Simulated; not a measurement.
# What PBE and B2PLYP cost for C11H20O3Ti

C11H20O3Ti has 35 atoms, and is taken here with a charge of +1 and with spin multiplicity 2. A run at the B2PLYP/def2-TZVP level (599 basis functions) took 28 s, on one NVIDIA H100 GPU and 2 threads of an AMD EPYC 7R13 (Zen 3), building on an earlier run. Every run below took under a minute.

Neighbour distances include: Ti–O 1.80 to 1.83 Å, Ti–C 2.39 to 2.90 Å, C–O 1.40 to 1.41 Å, C–C 1.42 to 1.53 Å. Single points, run with an electronic-structure code. Settings: def2-TZVP (599 functions); unrestricted; no search from other starts; density fitting. Each one ran with one NVIDIA H100 GPU and 2 threads of an AMD EPYC 7R13 (Zen 3).
- PBE-D4 (started from an earlier run): 23 s; energy −1505.48299 hartree
- PBE0-D4: 23 s; energy −1505.51953 hartree
- B2PLYP (19 frozen orbitals; started from an earlier run): 28 s; energy −1505.72757 hartree

No ratio to PBE-D4 is drawn for PBE0-D4 or B2PLYP, because of different settings or a start from an earlier run.

The B2PLYP run was launched with `dft run in.yaml --threads 2 --pin off --events-out ev --progress --plain --max-ram 32768MiB --backend cuda --devices 0, --max-vram 18GiB`.

Each time is the wall time of a single run on a shared host, where other jobs can slow it. Other jobs may have used the GPU too. The times of the program are those of a development build of December 2026. Results belong to these settings; their convergence is not shown here.
